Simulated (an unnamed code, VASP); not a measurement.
# How long does r²SCAN take for CClF3?

The system is a crystal of composition CClF3. A relaxation of cell and atoms at the r²SCAN+rVV10 level (5 atoms, 6×6×6 k mesh) needed 45 s in the unnamed code, on 2 threads of an Intel Xeon at 2.5 GHz (Skylake/Cascade Lake).

Starting cell: 5 atoms, space group Pm-3m, edges of 4.165 Å, angles of 90°, 14.45 Å³ per atom. Relaxation of cell and atoms, computed with the unnamed code. Further output: fields on a grid. Settings: plane waves to 500 eV with PAW; a 6×6×6 k mesh; no spin polarisation. r²SCAN+rVV10 took 45 s on 2 threads of an Intel Xeon at 2.5 GHz (Skylake/Cascade Lake). Result: relaxed volume 14.59 Å³/atom, no gap.

The cell is the same as at the start above. Single point with fields on a grid, run with VASP 6.6.1. Settings: plane waves to 600 eV with PAW (C, Cl, F); a 6×6×6 k mesh; no spin polarisation; PBEsol. Result: no gap, pressure −0.4 GPa.

The r²SCAN+rVV10 run was launched with `dft run input.yaml --threads 2 --pin off --max-ram 2211MiB --backend cpu --events-out ev --progress --plain --runs-dir out`.

Each time is the wall time of a single run on a host shared with other jobs, which makes it rough. The unnamed code was a development build of December 2026, and later builds may differ in speed. Results belong to these settings; their convergence is not shown here.
